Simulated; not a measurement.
# How long does r²SCAN take for BeTi3?

The system is a crystal of composition BeTi3. A relaxation of cell and atoms at the r²SCAN level (4 atoms, 12×12×12 k mesh) took 62 s, on 1 thread of a virtual AMD Turin (Zen 5). Every run below took under five minutes.

Starting cell: 4 atoms, space group Pm-3m, edges of 3.890 Å, angles of 90°, 14.72 Å³ per atom. Relaxations of cell and atoms, computed with an electronic-structure code. Settings: a 12×12×12 k mesh; no spin polarisation.

| Method | Basis | Relaxed volume (Å³/atom) | Gap (eV) | Wall time | Hardware |
| --- | --- | --- | --- | --- | --- |
| PBE | PAW, 420 eV | 14.93 | none | 14 s | 1 thread, Intel Xeon 6975P-C (Granite Rapids) |
| r²SCAN | PAW, 500 eV | 14.84 | none | 62 s | 1 thread, virtual AMD Turin (Zen 5) |

No ratio is drawn from the two times, since the runs differ in hardware and settings.

The r²SCAN run was launched with `dft run input.yaml --threads 1 --pin off --max-ram 3072MiB --backend cpu --events-out ev --progress --plain --runs-dir out`.

Times are wall-clock times, each measured once on a shared host, where other jobs can slow it. The program was a development build of December 2026, and later builds may differ in speed. Results belong to these settings; their convergence is not shown here.
